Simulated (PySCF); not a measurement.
How long does PBE0 take for C5H6FNS2?

C5H6FNS2 (SMILES N#CC1CCC(F)SS1) has 15 atoms, and is taken here as neutral and with spin multiplicity 1. An NMR calculation at the PBE0/pcSseg-1 level (197 basis functions) took 28 s in PySCF, on 1 thread of an Arm Neoverse V2.

Neighbour distances include: S–S 2.03 Å, C–S 1.84 to 1.86 Å, C–F 1.36 Å, C–N 1.14 Å. NMR calculations, computed with PySCF 2.14.0 (with in-house routines). Settings: density fitting. Hardware for each run: 1 thread of an Arm Neoverse V2.

Method    Basis                     Mean C shielding (ppm)  Mean H shielding (ppm)  HOMO–LUMO gap (eV)  Wall time  Notes
B97-D     def2-SVP (164 functions)  132.9                   29.05                   4.06                44 s
PBE0      pcSseg-1 (197 functions)  124.5                   28.72                   6.12                28 s       also field gradients
mPW1PW91  pcseg-1 (164 functions)   133.7                   28.95                   6.08                19 s

No ratio to B97-D/def2-SVP is drawn for PBE0/pcSseg-1 or mPW1PW91/pcseg-1, since the runs differ in settings.

Each time is the wall time of a single run on a shared host, where other jobs can slow it. The results hold for the settings shown, and need not be converged.
